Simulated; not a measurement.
# What PBE and MP2 cost for Ti3O5

Ti3O5 has 8 atoms, and is taken here as neutral and with spin multiplicity 3, which need not be its ground state. A run at the MP2/def2-TZVP level (290 basis functions) finished in 40 s, on 4 threads of an Arm Neoverse V1, building on an earlier run. Every run below took under five minutes.

Neighbour distances: Ti–Ti 2.69 to 2.76 Å, Ti–O 1.62 to 2.09 Å. Single points, computed with an electronic-structure code. Settings: unrestricted; no search from other starts. Hardware for each run: 4 threads of an Arm Neoverse V1.

| Method | Basis | Energy (hartree) | Correlation energy (hartree) | Wall time | Notes |
| --- | --- | --- | --- | --- | --- |
| PBE-D4 | def2-TZVP (290 functions) | −2924.12342 | – | 17 s | started from an earlier run |
| r²SCAN-D4 | def2-TZVP (290 functions) | −2924.88386 | – | 42 s | started from an earlier run |
| HF | STO-3G (79 functions) | −2889.30616 | – | 2.1 s |  |
| PBE0-D4 | def2-TZVP (290 functions) | −2924.10262 | – | 82 s | started from an earlier run |
| r²SCANh-D4 | def2-TZVP (290 functions) | −2924.80208 | – | 2.2 min | started from an earlier run |
| PBE-QIDH | def2-TZVP (290 functions) | −2923.65034 | – | 71 s | 20 frozen orbitals; started from an earlier run |
| MP2 | def2-TZVP (290 functions) | −2922.35903 | −2.27387 | 40 s | 20 frozen orbitals; started from an earlier run |

No ratio to PBE-D4/def2-TZVP is drawn for the higher levels, because of a start from an earlier run.

The MP2/def2-TZVP run was launched with `dft run in.yaml --threads 4 --pin off --events-out ev --progress --plain --max-ram 6963MiB`.

Each time is the wall time of a single run on a host shared with other jobs, which makes it rough. The times of the program are those of a development build of December 2026. The results hold for the settings shown, and need not be converged.
